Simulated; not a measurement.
# The cost of calculations on GaPNH7

GaPNH7 has 10 atoms, and is taken here as neutral and with spin multiplicity 1. A geometry optimisation at the PBE0-D4/def2-SVP level (99 basis functions) finished in 26 s, on 2 threads of an Arm Neoverse V1. Every run below took under a minute.

Neighbour distances at the start: Ga–P 2.30 Å, Ga–H 1.57 Å, P–H 1.43 Å, N–H 1.02 to 1.04 Å. No bond of normal length joins GaPH4 and NH3, which come within 2.08 Å. Geometry optimisation, computed with an electronic-structure code. Settings: def2-SVP (99 functions). PBE0-D4 took 26 s on 2 threads of an Arm Neoverse V1. Result: energy −2324.34322 hartree, dipole 6.17 D.

Neighbour distances at the start: Ga–P 2.31 Å, Ga–H 1.58 Å, P–H 1.43 Å, N–H 1.02 to 1.04 Å. No bond of normal length joins GaPH4 and NH3, which come within 2.12 Å. Geometry optimisation, run with an electronic-structure code. Settings: def2-mTZVP (98 functions). PBE-D4 took 8.8 s on 2 threads of an Intel Xeon 6975P-C (Granite Rapids). Result: energy −2324.67415 hartree, dipole 6.09 D.

The PBE0-D4/def2-SVP run was launched with `dft run input.yaml --threads 2 --pin off --max-ram 3072MiB --backend cpu --events-out ev --progress --plain --runs-dir out`.

Each time is the wall time of a single run on a host shared with other jobs, which makes it rough. The times of the program are those of a development build of December 2026. Unless noted, its times include a search for a lower state from other starts. Results belong to these settings; their convergence is not shown here.
